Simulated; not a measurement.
# How long does PBE0 take for Cu2O2?

Cu2O2 has 4 atoms, and is taken here with a charge of −1 and with spin multiplicity 2. A run at the PBE0-D4/def2-TZVPD level (176 basis functions) finished in 6.5 s, on 4 threads of an Arm Neoverse V2, building on an earlier run. Every run below took under ten seconds.

Neighbour distances: Cu–Cu 2.34 Å, Cu–O 1.80 Å. Single points, run with an electronic-structure code. Settings: def2-TZVPD (176 functions); unrestricted; no search from other starts; started from an earlier run. Each one ran with 4 threads of an Arm Neoverse V2.

| Method | Energy (hartree) | Wall time |
| --- | --- | --- |
| PBE-D4 | −3430.95429 | 3.6 s |
| r²SCAN-D4 | −3431.48342 | 9.0 s |
| PBE0-D4 | −3430.89942 | 6.5 s |

No ratio to PBE-D4 is drawn for r²SCAN-D4 or PBE0-D4, because of a start from an earlier run. The highest filled level lies above zero in at least one run, where the extra charge is then held only by the finite basis.

The PBE0-D4 run was launched with `dft run in.yaml --threads 4 --pin off --events-out ev --progress --plain --max-ram 3916MiB`.

Each time is the wall time of a single run on a host shared with other jobs, which makes it rough. The times of the program are those of a development build of December 2026. Results belong to these settings; their convergence is not shown here.
